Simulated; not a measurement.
# What r²SCAN and CCSD(T) cost for TiH3S3F

TiH3S3F (SMILES [F][Ti]([SH])([SH])[SH]) has 8 atoms, and is taken here as neutral and with spin multiplicity 3, which need not be its ground state. A run at the CCSD(T)/def2-SVP level (114 basis functions) finished in 92 s, on 2 threads of an Arm Neoverse V1. Every run below took under five minutes.

Neighbour distances: Ti–S 2.30 to 2.47 Å, Ti–F 1.75 Å, S–H 1.35 to 1.36 Å. Single points, run with an electronic-structure code. Settings: unrestricted. Hardware for each run: 2 threads of an Arm Neoverse V1.

| Method | Basis | Energy (hartree) | Correlation energy (hartree) | Wall time | Notes |
| --- | --- | --- | --- | --- | --- |
| MP2 | def2-TZVPP (263 functions) | −2143.58539 | −1.14903 | 78 s | 21 frozen orbitals |
| CCSD(T) | def2-SVP (114 functions) | −2142.69288 | −0.91538 | 92 s | 21 frozen orbitals |

No cost ratio is given, since the runs differ in settings.

Another geometry was used too. Neighbour distances: Ti–S 2.26 Å, Ti–F 1.74 Å, S–H 1.36 Å. Single point, run with an electronic-structure code. Settings: def2-TZVPD (253 functions); unrestricted. PBE0 took 3.8 min on 2 threads of an Arm Neoverse V1. Result: energy −2145.15138 hartree.

Another geometry was used too. Neighbour distances: Ti–S 2.37 to 2.40 Å, Ti–F 1.72 Å, S–H 1.34 Å. Single point, run with an electronic-structure code. Settings: def2-SVP (114 functions); unrestricted; no search from other starts. r²SCAN-D4 took 9.9 s on 2 threads of an Arm Neoverse V1. Result: energy −2145.11079 hartree.

The CCSD(T)/def2-SVP run was launched with `dft run input.yaml --threads 2 --pin off --max-ram 5220MiB --events-out events.jsonl --progress --plain --runs-dir runs`.

Times are wall-clock times, each measured once on a shared host, where other jobs can slow it. The program was a development build of December 2026, and later builds may differ in speed. Unless noted, its times include a search for a lower state from other starts. Results belong to these settings; their convergence is not shown here.
